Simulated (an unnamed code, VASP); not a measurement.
# LiBa7Ti8O23: results and run times by method

The system is a supercell of composition LiBa7Ti8O23 with a charge of −1 per cell. A run at the HSE06 level (39 atoms, 1×1×1 shifted k mesh) finished in 36 min in VASP, with 1 MPI rank on an Intel Xeon Platinum 8488C (Sapphire Rapids).

Cell: 39 atoms, edges of 7.940 Å, angles of 90°, 12.84 Å³ per atom. Single points with forces and stress, computed with VASP 6.6.1. Settings: plane waves to 650 eV with PAW (Ba_sv, Li_sv, O, Ti_sv); a 1×1×1 shifted k mesh; no spin polarisation; symmetry off. Hardware for each run: 1 MPI rank on an Intel Xeon Platinum 8488C (Sapphire Rapids).
- PBEsol: 8.7 min; largest force 0.107 eV/Å
- HSE06 (PRECFOCK = Fast; also fields on a grid): 36 min; largest force 0.503 eV/Å

No cost ratio is given, since the runs differ in settings. The time of HSE06 includes a first step with PBE, which took 8.2 min.

Cell: 39 atoms, edges of 7.940 Å, angles of 90°, 12.84 Å³ per atom. Its atoms' positions may differ from those above. Single point with forces, populations and analysis of states, computed with the unnamed code. Settings: plane waves to 420 eV with PAW; a 1×1×1 shifted k mesh; no spin polarisation; symmetry off. HSE06 result: gap 0.79 eV, largest force 0.543 eV/Å.

At one k point in this cell, the results of HSE06 may be off. The forces show that the atoms are well away from equilibrium.

Each step of the HSE06 (VASP) run was launched with `mpirun -np 1 vasp_std > vasp.out`.

Each time is the wall time of a single run on a shared host, where other jobs can slow it. The unnamed code was a development build of December 2026. Gaps lie between the cell's highest filled and lowest empty level on the k mesh. The 1×1×1 mesh is coarse, and a denser one would cost more. Results belong to these settings; their convergence is not shown here.
